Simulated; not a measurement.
# The cost of calculations on CuSi17N24

The system is a supercell of composition CuSi17N24 with a charge of −1 per cell. A run at the HSE06 level (42 atoms, 1×1×1 shifted k mesh) finished in 1.8 min, on 8 threads of an Arm Neoverse V2, building on an earlier run. Every run below took under five minutes.

Cell: 42 atoms, edges of 7.663, 7.663 and 8.778 Å, angles of 90°, 90° and 120°, 10.63 Å³ per atom. Single points with forces, computed with an electronic-structure code. Settings: a 1×1×1 shifted k mesh; spin-polarised; total moment held. Hardware for each run: 8 threads of an Arm Neoverse V2.

| Method | Basis | Gap (eV) | Largest force (eV/Å) | Net moment (μB) | Wall time | Notes |
| --- | --- | --- | --- | --- | --- | --- |
| PBE | PAW (an earlier set), 420 eV | 0.20 | 0.011 | 2.00 | 2.3 s | started from an earlier run |
| r²SCAN | PAW (an earlier set), 500 eV | 0.54 | 0.154 | 2.00 | 12 s |  |
| HSE06 | PAW (an earlier set), 420 eV | 1.65 | 0.273 | 2.00 | 1.8 min | started from an earlier run; also populations, field gradients and analysis of states |

No ratio to PBE is drawn for r²SCAN or HSE06, since the runs differ in settings. From PBE to HSE06 the gap goes from 0.20 to 1.65 eV.

The HSE06 run was launched with `dft run input.yaml --threads 8 --pin off --max-ram 18841MiB --backend cpu --events-out ev --progress --plain --runs-dir out`.

Times are wall-clock times, each measured once on a host shared with other jobs, which makes it rough. The program was a development build of December 2026, and later builds may differ in speed. With spin, its times can include a search for a lower state. Gaps lie between the cell's highest filled and lowest empty level on the k mesh. The 1×1×1 mesh is coarse, and a denser one would cost more. The results hold for the settings shown, and need not be converged.
